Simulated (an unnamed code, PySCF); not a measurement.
# Timings for C5H12P: OPBE, PBE0 and more

C5H12P (SMILES C[PH+](C)C1CC1) has 18 atoms, and is taken here with a charge of +1 and with spin multiplicity 1. An NMR calculation at the PBE0/pcSseg-1 level (169 basis functions) took 28 s in PySCF, on 1 thread of an Arm Neoverse V1.

Neighbour distances: C–P 1.79 to 1.80 Å, C–C 1.49 to 1.51 Å, P–H 1.38 Å, C–H 1.08 to 1.09 Å. NMR calculations, computed with PySCF 2.14.0 (with in-house routines). Settings: density fitting. Each one ran with 1 thread of an Arm Neoverse V1.
- OPBE (pcSseg-1, 169 functions): 30 s; mean C shielding 178.6 ppm, mean H shielding 29.58 ppm, HOMO–LUMO gap 7.36 eV
- PBE0 (pcSseg-1, 169 functions; also field gradients and fields on a grid): 28 s; mean C shielding 179.1 ppm, mean H shielding 29.67 ppm, HOMO–LUMO gap 9.53 eV
- mPW1PW91 (6-311+G(2d,p), 242 functions; continuum solvent, methanol; also field gradients): 36 s; mean C shielding 181.1 ppm, mean H shielding 30.00 ppm, HOMO–LUMO gap 9.18 eV

No ratio to OPBE/pcSseg-1 is drawn for PBE0/pcSseg-1 or mPW1PW91/6-311+G(2d,p), since the runs differ in settings.

Another geometry was used too. Neighbour distances: C–P 1.80 Å, C–C 1.49 to 1.51 Å, P–H 1.38 Å, C–H 1.08 to 1.09 Å. Single point, computed with the unnamed code. Settings: def2-SVP (148 functions); no search from other starts; r²SCAN-D4. Result: energy −538.45391 hartree.

The r²SCAN-D4/def2-SVP run was launched with `dft run input.yaml --threads 4 --pin off --max-ram 7830MiB --events-out events.jsonl --progress --plain --runs-dir runs`.

Times are wall-clock times, each measured once on a shared host, where other jobs can slow it. The unnamed code was a development build of December 2026. The results hold for the settings shown, and need not be converged.
